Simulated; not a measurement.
# How long does r²SCAN take for Hf4N3?

The system is a crystal of composition Hf4N3. A run at the r²SCAN level (7 atoms, 12×12×12 k mesh) finished in 5.9 min, on 2 threads of an Intel Xeon at 2.5 GHz (Skylake/Cascade Lake). Every run below took under ten minutes.

Cell: 7 atoms, space group R3m, edges of 10.694 Å, angles of 17.1°, 13.14 Å³ per atom. Single points with forces and stress, run with an electronic-structure code. Settings: a 12×12×12 k mesh; no spin polarisation. Each run used 2 threads of an Intel Xeon at 2.5 GHz (Skylake/Cascade Lake).
- LDA (plane waves to 420 eV with PAW): 2.9 min; no gap, pressure −8.1 GPa, largest force 0.464 eV/Å
- PBEsol (plane waves to 420 eV with PAW): 3.1 min; no gap, pressure −2.4 GPa, largest force 0.329 eV/Å
- r²SCAN (plane waves to 500 eV with PAW): 5.9 min; no gap, pressure 2.2 GPa, largest force 0.082 eV/Å

No ratio to LDA is drawn for r²SCAN, since the runs differ in settings.

The r²SCAN run was launched with `dft run input.yaml --threads 2 --pin off --max-ram 5120MiB --backend cpu --events-out ev --progress --plain --runs-dir out`.

Each time is the wall time of a single run on a shared host, where other jobs can slow it. The times of the program are those of a development build of December 2026. Results belong to these settings; their convergence is not shown here.
